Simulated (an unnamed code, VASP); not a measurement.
# What PBE and HSE06 cost for GaSb

The system is a crystal of composition GaSb. A run at the HSE06 level (4 atoms, 6×6×4 k mesh) needed 60 s in the unnamed code, on 2 threads of an Arm Neoverse V2.

Cell: 4 atoms, space group P6_3/mmc, edges of 3.981, 3.981 and 6.948 Å, angles of 90°, 90° and 120°, 23.84 Å³ per atom. Single points with forces and stress, run with the unnamed code. Settings: no spin polarisation.
- PBE (plane waves to 420 eV with PAW; 12×12×4 mesh; also bands on a path): 6.5 s on 2 threads of an Arm Neoverse V2; no gap, pressure 1.8 GPa
- r²SCAN (plane waves to 500 eV with PAW; 6×6×4 mesh; also fields on a grid): 7.1 s on 4 threads of an Arm Neoverse N1; no gap, pressure 0.0 GPa
- HSE06 (plane waves to 420 eV with PAW; 6×6×4 mesh): 60 s on 2 threads of an Arm Neoverse V2; no gap, pressure −0.3 GPa

No ratio to PBE is drawn for r²SCAN or HSE06, since the runs differ in hardware or settings.

Starting cell: 4 atoms, space group P6_3/mmc, edges of 4.689, 4.689 and 5.836 Å, angles of 90°, 90° and 120°, 27.78 Å³ per atom. Relaxation of cell and atoms, run with VASP 6.6.1. Settings: plane waves to 600 eV with PAW (Ga_d, Sb); a 6×6×4 k mesh; no spin polarisation; r²SCAN+rVV10. Result: relaxed volume 27.83 Å³/atom, no gap.

The HSE06 run was launched with `dft run input.yaml --threads 2 --pin off --max-ram 2211MiB --backend cpu --events-out ev --progress --plain --runs-dir out`.

Times are wall-clock times, each measured once on a host shared with other jobs, which makes it rough. The times of the unnamed code are those of a development build of December 2026. The results hold for the settings shown, and need not be converged.
